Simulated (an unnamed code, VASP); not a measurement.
# Timings for CH4: r²SCAN

The system is a crystal of composition CH4. A relaxation of cell and atoms at the r²SCAN+rVV10 level (5 atoms, 18×18×18 k mesh) finished in 74 s in the unnamed code, on 2 threads of an Arm Neoverse V2.

Starting cell: 5 atoms, space group I4/mmm, edges of 7.586 Å, angles of 166.4°, 166.4° and 19.3°, 4.83 Å³ per atom. Relaxation of cell and atoms, computed with the unnamed code. Settings: plane waves to 500 eV with PAW; an 18×18×18 k mesh; no spin polarisation. r²SCAN+rVV10 took 74 s on 2 threads of an Arm Neoverse V2. Result: relaxed volume 5.39 Å³/atom, no gap.

Another cell: 5 atoms, space group I4/mmm, edges of 3.683 Å, angles of 96.3°, 96.3° and 141.2°, 5.91 Å³ per atom. Single point with forces, stress and fields on a grid, run with VASP 6.6.1. Settings: plane waves to 600 eV with PAW (C, H); an 8×8×8 k mesh; no spin polarisation; PBEsol. Result: no gap, pressure −0.1 GPa, largest force 0.008 eV/Å.

The r²SCAN+rVV10 run was launched with `dft run input.yaml --threads 2 --pin off --max-ram 2211MiB --backend cpu --events-out ev --progress --plain --runs-dir out`.

Each time is the wall time of a single run on a shared host, where other jobs can slow it. The unnamed code was a development build of December 2026, and later builds may differ in speed. Results belong to these settings; their convergence is not shown here.
